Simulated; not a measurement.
# The cost of calculations on C4H5F3

C4H5F3 (SMILES FCC=CC(F)F) has 12 atoms, and is taken here as neutral and with spin multiplicity 1. A run at the CCSD(T)/def2-TZVPP level (287 basis functions) needed 12 min, on 4 threads of an Arm Neoverse V1.

Neighbour distances: C–F 1.36 to 1.38 Å, C–C 1.32 to 1.49 Å, C–H 1.08 to 1.10 Å. Single points, run with an electronic-structure code. Each run used 4 threads of an Arm Neoverse V1.

| Method | Basis | Energy (hartree) | Correlation energy (hartree) | HOMO–LUMO gap (eV) | Dipole (D) | Wall time | Notes |
| --- | --- | --- | --- | --- | --- | --- | --- |
| LDA | def2-TZVPP (287 functions) | −451.79015 | – | 5.42 | – | 2.4 s |  |
| revPBE-D4 | def2-TZVPP (287 functions) | −455.00574 | – | 5.52 | – | 3.7 s |  |
| B97M-V | def2-TZVPP (287 functions) | −455.02439 | – | 6.02 | – | 15 s |  |
| r²SCAN-D4 | def2-TZVPP (287 functions) | −454.91429 | – | 5.93 | 2.08 | 7.5 s | also forces |
| HSE06-D4 | def2-TZVPP (287 functions) | −454.64106 | – | 6.92 | – | 6.0 s |  |
| LC-ωPBE | def2-TZVPP (287 functions) | −454.86325 | – | 12.80 | – | 5.5 s |  |
| PBE0-D4 | def2-TZVPP (287 functions) | −454.66236 | – | 7.70 | – | 6.0 s |  |
| B2PLYP | def2-TZVPP (287 functions) | −454.82971 | – | – | – | 11 s | 7 frozen orbitals |
| MP2 | def2-QZVPP (549 functions) | −454.39087 | −1.50474 | – | – | 57 s | 7 frozen orbitals |
| RPA@PBE | def2-TZVPP (287 functions) | −454.94754 | −2.16152 | – | – | 9.5 s | 7 frozen orbitals |
| CCSD(T) | def2-TZVPP (287 functions) | −454.33965 | −1.47313 | – | – | 12 min | 7 frozen orbitals |

With matching settings and hardware, RPA@PBE/def2-TZVPP took about 0.65 times as long as B97M-V/def2-TZVPP, and CCSD(T)/def2-TZVPP about 49 times. A ratio under one can come from fewer iterations or a quieter host. No ratio to B97M-V/def2-TZVPP is drawn for the other higher levels, because of different settings or possibly different loads on the hosts.

The CCSD(T)/def2-TZVPP run was launched with `dft run in.yaml --threads 4 --pin off --events-out ev --progress --plain --max-ram 11315MiB`.

Each time is the wall time of a single run on a host shared with other jobs, which makes it rough. The times of the program are those of a development build of December 2026. Unless noted, its times include a search for a lower state from other starts. Results belong to these settings; their convergence is not shown here.
